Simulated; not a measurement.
# How long does r²SCAN take for SiNH2SeF?

SiNH2SeF (SMILES N#[Si]F.[SeH2]) has 6 atoms, and is taken here as neutral and with spin multiplicity 1. A run at the r²SCAN-D4/def2-SVP level (88 basis functions) needed 0.80 s, on 2 threads of an Intel Xeon 6975P-C (Granite Rapids). Every run below took under ten seconds.

Neighbour distances: Si–F 1.57 Å, Si–N 1.55 Å, Se–H 1.43 to 1.44 Å. No bond of normal length joins SiNF and H2Se, which come within 1.83 Å. Single points, run with an electronic-structure code. Each one ran with 2 threads of an Intel Xeon 6975P-C (Granite Rapids).
- r²SCAN-D4 (def2-SVP, 88 functions; no search from other starts): 0.80 s; energy −2846.13548 hartree, HOMO–LUMO gap 0.79 eV
- HF (STO-3G, 39 functions): 0.14 s; energy −2811.88429 hartree

No ratio is drawn from the two times, since the runs differ in settings.

The r²SCAN-D4/def2-SVP run was launched with `dft run input.yaml --threads 2 --pin off --max-ram 4350MiB --events-out events.jsonl --progress --plain --runs-dir runs`.

Times are wall-clock times, each measured once on a shared host, where other jobs can slow it. The program was a development build of December 2026, and later builds may differ in speed. Unless noted, its times include a search for a lower state from other starts. The results hold for the settings shown, and need not be converged.
